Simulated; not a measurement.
# InPH5: results and run times by method

InPH5 has 7 atoms, and is taken here as neutral and with spin multiplicity 2. A run at the MP2/def2-TZVP level (117 basis functions) needed 2.7 s, on 1 thread of an Arm Neoverse V2. Every run below took under a minute.

Neighbour distances: In–P 2.82 Å, In–H 1.76 Å, P–H 1.42 to 1.43 Å. Single points, run with an electronic-structure code. Settings: def2-TZVP (117 functions); unrestricted; core potential. Each run used 1 thread of an Arm Neoverse V2.

| Method | Energy (hartree) | Correlation energy (hartree) | Wall time | Notes |
| --- | --- | --- | --- | --- |
| PBE | −534.26736 | – | 4.2 s |  |
| r²SCAN | −534.47955 | – | 9.6 s |  |
| HF | −532.81611 | – | 2.1 s |  |
| B3LYP | −534.53458 | – | 5.1 s |  |
| ωB97M-V | −534.33894 | – | 22 s |  |
| MP2 | −533.25354 | −0.43742 | 2.7 s | 9 frozen orbitals |

No ratio to PBE is drawn for the higher levels, because of different settings or searches for a lower state.

The MP2 run was launched with `dft run input.yaml --threads 1 --pin off --max-ram 3480MiB --events-out events.jsonl --progress --plain --runs-dir runs`.

Times are wall-clock times, each measured once on a shared host, where other jobs can slow it. The program was a development build of December 2026, and later builds may differ in speed. Unless noted, its times include a search for a lower state from other starts. The results hold for the settings shown, and need not be converged.
